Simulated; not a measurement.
# The cost of calculations on Hf4SnSi

The system is a crystal of composition Hf4SnSi. A relaxation of cell and atoms at the r²SCAN level (12 atoms, 8×6×6 k mesh) finished in 11 min, on 2 threads of a virtual AMD Turin (Zen 5).

Starting cell: 12 atoms, space group P4/nbm, edges of 5.379, 6.722 and 6.722 Å, angles of 90°, 20.25 Å³ per atom. Relaxation of cell and atoms, run with an electronic-structure code. Settings: plane waves to 500 eV with PAW; an 8×6×6 k mesh; no spin polarisation. r²SCAN took 11 min on 2 threads of a virtual AMD Turin (Zen 5). Result: relaxed volume 20.38 Å³/atom, no gap.

Starting cell: 12 atoms, space group P4/mcc, edges of 5.351, 6.668 and 6.668 Å, angles of 90°, 19.83 Å³ per atom. Relaxation of cell and atoms, computed with an electronic-structure code. Settings: plane waves to 420 eV with PAW; an 8×6×6 k mesh; no spin polarisation. PBEsol took 2.9 min on 2 threads of an Intel Xeon 6975P-C (Granite Rapids). Result: relaxed volume 19.88 Å³/atom, no gap.

The r²SCAN run was launched with `dft run input.yaml --threads 2 --pin off --max-ram 5120MiB --backend cpu --events-out ev --progress --plain --runs-dir out`.

Each time is the wall time of a single run on a host shared with other jobs, which makes it rough. The times of the program are those of a development build of December 2026. The results hold for the settings shown, and need not be converged.
